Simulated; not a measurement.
# What HF and r²SCAN cost for CH2AlClF

CH2AlClF has 6 atoms, and is taken here as neutral and with spin multiplicity 2. A run at the r²SCAN-D4/def2-SVP level (74 basis functions) needed 4.5 s, on 1 thread of an Intel Xeon Platinum 8259CL (Cascade Lake). Every run below took under ten seconds.

Neighbour distances include: Al–Cl 2.33 Å, C–Cl 1.75 Å, Al–F 1.65 Å, Al–C 1.95 Å. Single points, run with an electronic-structure code. Settings: unrestricted. Hardware for each run: 1 thread of an Intel Xeon Platinum 8259CL (Cascade Lake).
- r²SCAN-D4 (def2-SVP, 74 functions; no search from other starts): 4.5 s; energy −841.33222 hartree
- HF (STO-3G, 30 functions): 0.38 s; energy −830.18350 hartree

No cost ratio is given, since the runs differ in settings.

The r²SCAN-D4/def2-SVP run was launched with `dft run input.yaml --threads 1 --pin off --max-ram 2610MiB --events-out events.jsonl --progress --plain --runs-dir runs`.

Each time is the wall time of a single run on a host shared with other jobs, which makes it rough. The program was a development build of December 2026, and later builds may differ in speed. Unless noted, its times include a search for a lower state from other starts. The results hold for the settings shown, and need not be converged.
